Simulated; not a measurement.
# Timings for TiO2: PBEsol and PBE0

The system is a periodic cell of composition TiO2. A run at the PBE0 level (72 atoms, 1×1×1 shifted k mesh) finished in 32 s, on one NVIDIA GB300 GPU and 8 threads of an Arm Neoverse V2. Every run below took under a minute.

Cell: 72 atoms, space group P1, edges of 9.183, 9.183 and 8.817 Å, angles of 90°, 10.33 Å³ per atom. Single points with forces, populations and analysis of states, computed with an electronic-structure code. Settings: plane waves to 420 eV with PAW; a 1×1×1 shifted k mesh; no spin polarisation; symmetry off. Each run used one NVIDIA GB300 GPU and 8 threads of an Arm Neoverse V2.

| Method | Gap (eV) | Largest force (eV/Å) | Wall time | Notes |
| --- | --- | --- | --- | --- |
| PBEsol | 0.13 | 18.177 | 3.4 s | also stress |
| PBE0 | 1.37 | 18.594 | 32 s |  |

No ratio is drawn from the two times, since the runs differ in settings. From PBEsol to PBE0 the gap goes from 0.13 to 1.37 eV. The forces show that the atoms are well away from equilibrium.

Times are wall-clock times, each measured once on a shared host, where other jobs can slow it. Other jobs may have used the GPU too. The program was a development build of December 2026, and later builds may differ in speed. Gaps are read on the k mesh, which can miss the band edges. The 1×1×1 mesh is coarse, and a denser one would cost more. The results hold for the settings shown, and need not be converged.
